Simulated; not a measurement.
# C4H7K at 2 levels of theory: results, times and hardware

C4H7K has 12 atoms, and is taken here as neutral and with spin multiplicity 1. A run at the r²SCAN-D4/def2-SVP level (115 basis functions) needed 2.6 s, on 2 threads of an Arm Neoverse V2. Every run below took under ten seconds.

Neighbour distances: K–C 2.75 to 3.32 Å, C–C 1.35 to 1.51 Å, C–H 1.08 to 1.09 Å. Single points, computed with an electronic-structure code. Each one ran with 2 threads of an Arm Neoverse V2.

| Method | Basis | Energy (hartree) | Wall time | Notes |
| --- | --- | --- | --- | --- |
| r²SCAN-D4 | def2-SVP (115 functions) | −756.18478 | 2.6 s | no search from other starts |
| HF | STO-3G (40 functions) | −746.68999 | 0.18 s |  |

No ratio is drawn from the two times, since the runs differ in settings.

The r²SCAN-D4/def2-SVP run was launched with `dft run input.yaml --threads 2 --pin off --max-ram 4350MiB --events-out events.jsonl --progress --plain --runs-dir runs`.

Times are wall-clock times, each measured once on a shared host, where other jobs can slow it. The times of the program are those of a development build of December 2026. Unless noted, its times include a search for a lower state from other starts. The results hold for the settings shown, and need not be converged.
